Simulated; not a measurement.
What PBE and CCSD(T) cost for CH3BOSi

CH3BOSi has 7 atoms, and is taken here as neutral and with spin multiplicity 1. A run at the CCSD(T)/def2-TZVPP level (177 basis functions) took 42 s, on 2 threads of an Arm Neoverse V1.

Neighbour distances include: Si–C 1.72 Å, C–O 1.36 Å, B–O 1.35 Å, C–H 1.11 Å. Single points, run with an electronic-structure code. Settings: def2-TZVPP (177 functions). Each run used 2 threads of an Arm Neoverse V1.

Method     Energy (hartree)  Correlation energy (hartree)  HOMO–LUMO gap (eV)  Wall time  Notes
PBE-D4     −429.14235        –                             –                   1.9 s
r²SCAN-D4  −429.34912        –                             –                   4.2 s
B3LYP-D4   −429.49829        –                             –                   3.7 s
PBE0-D4    −429.17195        –                             3.36                3.7 s
ωB97M-V    −429.39074        –                             –                   10 s
CCSD(T)    −428.72832        −0.64739                      –                   42 s       8 frozen orbitals

With matching settings and hardware, r²SCAN-D4 took about 2.2 times as long as PBE-D4, ωB97M-V about 5.3 times and CCSD(T) about 22 times.

The CCSD(T) run was launched with:
    dft run in.yaml --threads 2 --pin off --events-out ev --progress --plain --max-ram 4352MiB

Each time is the wall time of a single run on a shared host, where other jobs can slow it. The program was a development build of December 2026, and later builds may differ in speed. Unless noted, its times include a search for a lower state from other starts. The results hold for the settings shown, and need not be converged.
